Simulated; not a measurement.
# What PBEsol and r²SCAN cost for TaGaO4

The system is a crystal of composition TaGaO4. A relaxation of cell and atoms at the r²SCAN+rVV10 level (6 atoms, 8×8×8 k mesh) took 90 s, on 2 threads of an Intel Xeon Platinum 8375C (Ice Lake). Every run below took under five minutes.

Starting cell: 6 atoms, space group I4, edges of 4.224 Å, angles of 112°, 112° and 104.5°, 9.61 Å³ per atom. Relaxation of cell and atoms, run with an electronic-structure code. Settings: plane waves to 500 eV with PAW; an 8×8×8 k mesh; no spin polarisation. r²SCAN+rVV10 took 90 s on 2 threads of an Intel Xeon Platinum 8375C (Ice Lake). Result: relaxed volume 9.59 Å³/atom, gap 0.67 eV.

Starting cell: 6 atoms, space group P1, edges of 4.256, 4.267 and 4.256 Å, angles of 112.2°, 112.9° and 104°, 9.78 Å³ per atom. Relaxation of cell and atoms, run with an electronic-structure code. Settings: plane waves to 420 eV with PAW; a 6×6×6 k mesh; no spin polarisation. PBEsol took 3.9 min on 2 threads of an Intel Xeon Platinum 8375C (Ice Lake). Result: relaxed volume 12.18 Å³/atom, gap 2.50 eV.

The r²SCAN+rVV10 run was launched with `dft run input.yaml --threads 2 --pin off --max-ram 2211MiB --backend cpu --events-out ev --progress --plain --runs-dir out`.

Each time is the wall time of a single run on a host shared with other jobs, which makes it rough. The program was a development build of December 2026, and later builds may differ in speed. Gaps are read on the k mesh, which can miss the band edges. The results hold for the settings shown, and need not be converged.
